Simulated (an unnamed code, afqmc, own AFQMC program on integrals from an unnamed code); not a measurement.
# What PBE and full CI cost for SiH

SiH has 2 atoms, and is taken here with a charge of +1 and with spin multiplicity 3, which need not be its ground state. A run at the full CI/cc-pVTZ level (48 basis functions) needed 1.8 s in the unnamed code, on 1 thread of an Arm Neoverse V1. Every run below took under a minute.

Neighbour distances: Si–H 1.50 Å. Single points, run with the unnamed code.

| Method | Basis | Energy (hartree) | Correlation energy (hartree) | Wall time | Hardware | Notes |
| --- | --- | --- | --- | --- | --- | --- |
| PBE | cc-pVTZ (48 functions) | −289.46999 | – | 0.66 s | 1 thread, Arm Neoverse V1 | unrestricted |
| r²SCAN | cc-pVTZ (48 functions) | −289.59343 | – | 1.7 s | 1 thread, Arm Neoverse V1 | unrestricted |
| HF | cc-pVTZ (48 functions) | −289.10682 | – | 0.15 s | 1 thread, Arm Neoverse V1 | unrestricted |
| B3LYP | cc-pVTZ (48 functions) | −289.64193 | – | 0.54 s | 1 thread, Arm Neoverse V1 | unrestricted |
| PBE0 | cc-pVTZ (48 functions) | −289.49818 | – | 0.54 s | 1 thread, Arm Neoverse V1 | unrestricted |
| ωB97M-V | cc-pVTZ (48 functions) | −289.59741 | – | 2.1 s | 1 thread, Arm Neoverse V1 | unrestricted |
| B2PLYP | cc-pVTZ (48 functions) | −289.50279 | – | 0.66 s | 1 thread, Arm Neoverse V1 | 5 frozen orbitals; unrestricted |
| MP2 | cc-pVDZ (23 functions) | −289.13664 | −0.04271 | 0.21 s | 1 thread, Arm Neoverse V1 | 5 frozen orbitals; restricted open-shell; also forces |
| RPA@PBE | cc-pVTZ (48 functions) | −289.24044 | −0.14418 | 0.87 s | 1 thread, Arm Neoverse V1 | 5 frozen orbitals; unrestricted |
| CCSD(T) | cc-pVTZ (48 functions) | −289.17448 | −0.06765 | 0.66 s | 1 thread, Arm Neoverse V1 | 5 frozen orbitals; unrestricted |
| CCSD(T) | def2-QZVPP (100 functions) | −289.18122 | −0.07050 | 4.9 s | 1 × NVIDIA H100 + 2 threads, AMD EPYC 7R13 (Zen 3) | 5 frozen orbitals; unrestricted |
| CCSDT(Q) | cc-pVTZ (48 functions) | −289.17513 | −0.06830 | 6.5 s | 1 thread, Arm Neoverse V1 | 5 frozen orbitals; unrestricted |
| full CI | cc-pVTZ (48 functions) | −289.17505 | – | 1.8 s | 1 thread, Arm Neoverse V1 | 5 frozen orbitals; restricted open-shell |

No ratio to PBE/cc-pVTZ is drawn for the higher levels, because of different hardware or settings or searches for a lower state. CCSDT(Q)/cc-pVTZ lies 0.65 millihartree below CCSD(T)/cc-pVTZ.

Another geometry was used too. Neighbour distances: Si–H 1.53 Å. Single point, computed with afqmc (an in-house AFQMC program). Settings: cc-pVTZ (48 functions); unrestricted; 4 correlated electrons; integrals made beforehand. AFQMC/HF (phaseless, with the HF trial state; statistical error 0.36 millihartree) result: energy −289.17408 hartree.

Another geometry was used too. No bond of normal length joins Si and H, which come within 2.44 Å. The geometry need not be a minimum. Single points, computed with the unnamed code. Each run used 1 thread of an Intel Xeon Platinum 8259CL (Cascade Lake).

| Method | Basis | Energy (hartree) | Wall time | Notes |
| --- | --- | --- | --- | --- |
| PBE | cc-pVQZ (89 functions) | −289.44932 | 1.3 s | unrestricted |
| SC-NEVPT2(2,8) | cc-pVDZ (23 functions) | −289.10797 | 2.6 s | frozen core; restricted open-shell; also forces |

No ratio is drawn from the two times, since the runs differ in settings.

The full CI/cc-pVTZ run was launched with `dft run in.yaml --threads 1 --pin off --events-out ev --progress --plain --max-ram 2393MiB`.

Times are wall-clock times, each measured once on a host shared with other jobs, which makes it rough. Other jobs may have used the GPU too. The unnamed code was a development build of December 2026, and later builds may differ in speed. Unless noted, its times include a search for a lower state from other starts. The results hold for the settings shown, and need not be converged.
